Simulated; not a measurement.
# How long does r²SCAN take for BGeH5Te?

BGeH5Te (SMILES B[TeH]=[GeH2]) has 8 atoms, and is taken here as neutral and with spin multiplicity 1. A run at the r²SCAN-D4/def2-SVP level (97 basis functions) finished in 1.6 s, on 2 threads of an Intel Xeon at 2.7 GHz. Every run below took under ten seconds.

Neighbour distances include: Ge–Te 2.67 Å, B–Te 2.10 Å, Te–H 1.65 Å, Ge–H 1.59 Å. Single points, run with an electronic-structure code. Hardware for each run: 2 threads of an Intel Xeon at 2.7 GHz.

| Method | Basis | Energy (hartree) | Wall time | Notes |
| --- | --- | --- | --- | --- |
| r²SCAN-D4 | def2-SVP (97 functions) | −2372.60506 | 1.6 s | no search from other starts; core potential |
| HF | STO-3G (55 functions) | −8626.07320 | 0.67 s |  |

No cost ratio is given, since the runs differ in settings.

The r²SCAN-D4/def2-SVP run was launched with `dft run input.yaml --threads 2 --pin off --max-ram 4350MiB --events-out events.jsonl --progress --plain --runs-dir runs`.

Each time is the wall time of a single run on a host shared with other jobs, which makes it rough. The times of the program are those of a development build of December 2026. Unless noted, its times include a search for a lower state from other starts. The results hold for the settings shown, and need not be converged.
